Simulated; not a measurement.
# As2Te2 at 9 levels of theory: results, times and hardware

As2Te2 has 4 atoms, and is taken here as neutral and with spin multiplicity 1. A run at the CCSD(T)/def2-SVP level (116 basis functions) needed 7.0 s, on 4 threads of an Arm Neoverse V1, building on an earlier run. Every run below took under ten seconds.

Neighbour distances: As–Te 2.65 Å, As–As 2.42 Å. Single points, computed with an electronic-structure code. Settings: no search from other starts. Each run used 4 threads of an Arm Neoverse V1.

| Method | Basis | Energy (hartree) | Correlation energy (hartree) | HOMO–LUMO gap (eV) | Dipole (D) | Wall time | Notes |
| --- | --- | --- | --- | --- | --- | --- | --- |
| PBE-D4 | def2-TZVP (196 functions) | −5007.25066 | – | 1.75 | – | 2.2 s | core potential; started from an earlier run |
| revPBE-D4 | def2-TZVP (196 functions) | −5007.66992 | – | 1.77 | – | 2.1 s | core potential; started from an earlier run |
| r²SCAN-D4 | def2-TZVP (196 functions) | −5008.10409 | – | 1.97 | – | 4.9 s | core potential; started from an earlier run |
| HF | STO-3G (90 functions) | −17512.94666 | – | 9.32 | – | 1.0 s |  |
| LC-ωPBE | def2-TZVP (196 functions) | −5007.32715 | – | 7.59 | – | 3.7 s | core potential; started from an earlier run |
| PBE0-D4 | def2-TZVP (196 functions) | −5007.39850 | – | 3.35 | 0.55 | 7.5 s | core potential; started from an earlier run; also forces |
| MP2 | def2-TZVP (196 functions) | −5003.92963 | −1.44604 | – | – | 4.9 s | 26 frozen orbitals; core potential; started from an earlier run |
| RPA@PBE | def2-TZVP (196 functions) | −5004.30918 | −1.89546 | – | – | 6.5 s | 26 frozen orbitals; core potential; started from an earlier run |
| CCSD(T) | def2-SVP (116 functions) | −5002.62736 | −0.72833 | – | – | 7.0 s | 26 frozen orbitals; core potential; started from an earlier run |

No ratio to PBE-D4/def2-TZVP is drawn for the higher levels, because of different settings or a start from an earlier run.

The CCSD(T)/def2-SVP run was launched with `dft run in.yaml --threads 4 --pin off --events-out ev --progress --plain --max-ram 4787MiB`.

Each time is the wall time of a single run on a host shared with other jobs, which makes it rough. The program was a development build of December 2026, and later builds may differ in speed. The results hold for the settings shown, and need not be converged.
